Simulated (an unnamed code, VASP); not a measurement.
PtGa2Te4: results and run times by method

The system is a crystal of composition PtGa2Te4. A relaxation of cell and atoms at the r²SCAN+rVV10 level (7 atoms, 6×6×6 k mesh) needed 95 s in the unnamed code, on 4 threads of an Arm Neoverse V1.

Starting cell: 7 atoms, space group I4/mmm, edges of 6.287 Å, angles of 103.9°, 103.9° and 121.2°, 26.46 Å³ per atom. Relaxation of cell and atoms, run with the unnamed code. Further output: fields on a grid. Settings: plane waves to 500 eV with PAW; a 6×6×6 k mesh; no spin polarisation. r²SCAN+rVV10 took 95 s on 4 threads of an Arm Neoverse V1. Result: relaxed volume 26.97 Å³/atom, no gap.

The cell is the same as at the start above. Single point with forces and stress, computed with VASP 6.6.1. Settings: plane waves to 500 eV with PAW (Ga_d, Pt, Te); a 4×4×4 k mesh; no spin polarisation; PBEsol, with 1 MPI rank on an Intel Xeon Platinum 8481C (Sapphire Rapids). Result: no gap, pressure 0.0 GPa.

The r²SCAN+rVV10 run was launched with:
    dft run input.yaml --threads 4 --pin off --max-ram 4608MiB --backend cpu --events-out ev --progress --plain --runs-dir out

Times are wall-clock times, each measured once on a shared host, where other jobs can slow it. The times of the unnamed code are those of a development build of December 2026. The results hold for the settings shown, and need not be converged.
